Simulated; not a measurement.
# C2H2Al2B: results and run times by method

C2H2Al2B has 7 atoms, and is taken here with a charge of −1 and with spin multiplicity 1. A run at the CCSD(T)/def2-SVPD level (124 basis functions) needed 10 s, on 2 threads of an Arm Neoverse V1.

Neighbour distances include: Al–C 1.88 to 2.13 Å, C–C 1.59 Å, B–C 1.50 Å, C–H 1.10 Å. Single points, computed with an electronic-structure code. Each one ran with 2 threads of an Arm Neoverse V1.
- PBE0 (def2-TZVPD, 215 functions; also forces): 7.5 s; energy −586.77560 hartree, HOMO–LUMO gap 3.85 eV
- MP2 (def2-TZVPPD, 241 functions; 13 frozen orbitals): 7.2 s; energy −585.95831 hartree, correlation energy −0.56955 hartree
- CCSD(T) (def2-SVPD, 124 functions; 13 frozen orbitals): 10 s; energy −585.66633 hartree, correlation energy −0.55006 hartree

No ratio to PBE0/def2-TZVPD is drawn for MP2/def2-TZVPPD or CCSD(T)/def2-SVPD, since the runs differ in settings.

The CCSD(T)/def2-SVPD run was launched with `dft run input.yaml --threads 2 --pin off --max-ram 4350MiB --events-out events.jsonl --progress --plain --runs-dir runs`.

Each time is the wall time of a single run on a shared host, where other jobs can slow it. The program was a development build of December 2026, and later builds may differ in speed. Unless noted, its times include a search for a lower state from other starts. Results belong to these settings; their convergence is not shown here.
